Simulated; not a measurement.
CH5AlMgSn: results and run times by method

CH5AlMgSn has 9 atoms, and is taken here as neutral and with spin multiplicity 1. A run at the r²SCAN-D4/def2-SVP level (101 basis functions) needed 2.2 s, on 2 threads of an Arm Neoverse V1.

Neighbour distances include: Al–Sn 3.21 Å, Sn–C 2.34 Å, Mg–Al 2.56 Å, Al–C 1.95 Å. No bond of normal length joins CH3AlMgSn, H and H, which come within 2.19 Å. Single points, computed with an electronic-structure code. Hardware for each run: 2 threads of an Arm Neoverse V1.

Method     Basis                     Energy (hartree)  Wall time  Notes
r²SCAN-D4  def2-SVP (101 functions)  −697.67297        2.2 s      no search from other starts; core potential
HF         STO-3G (55 functions)     −6439.55199       0.46 s

No ratio is drawn from the two times, since the runs differ in settings.

The r²SCAN-D4/def2-SVP run was launched with:
    dft run input.yaml --threads 2 --pin off --max-ram 4350MiB --events-out events.jsonl --progress --plain --runs-dir runs

Each time is the wall time of a single run on a shared host, where other jobs can slow it. The program was a development build of December 2026, and later builds may differ in speed. Unless noted, its times include a search for a lower state from other starts. The results hold for the settings shown, and need not be converged.
